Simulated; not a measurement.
# Timings for TiH2O3: PBE, PBE0 and more

TiH2O3 has 6 atoms, and is taken here as neutral and with spin multiplicity 3, which need not be its ground state. A run at the PBE0-D4/def2-TZVP level (150 basis functions) needed 6.5 s, on 4 threads of an Arm Neoverse V2. Every run below took under ten seconds.

Neighbour distances: Ti–O 1.77 to 1.78 Å, O–O 1.44 Å, Ti–H 1.71 Å, O–H 0.96 Å. Single points, computed with an electronic-structure code. Settings: def2-TZVP (150 functions); unrestricted; no search from other starts. Hardware for each run: 4 threads of an Arm Neoverse V2.
- PBE-D4 (started from an earlier run): 2.6 s; energy −1075.91814 hartree
- r²SCAN-D4 (started from an earlier run): 6.5 s; energy −1076.22055 hartree
- PBE0-D4: 6.5 s; energy −1075.90777 hartree

No ratio to PBE-D4 is drawn for r²SCAN-D4 or PBE0-D4, because of different settings or a start from an earlier run.

The PBE0-D4 run was launched with `dft run in.yaml --threads 4 --pin off --events-out ev --progress --plain --max-ram 3916MiB`.

Each time is the wall time of a single run on a shared host, where other jobs can slow it. The times of the program are those of a development build of December 2026. The results hold for the settings shown, and need not be converged.
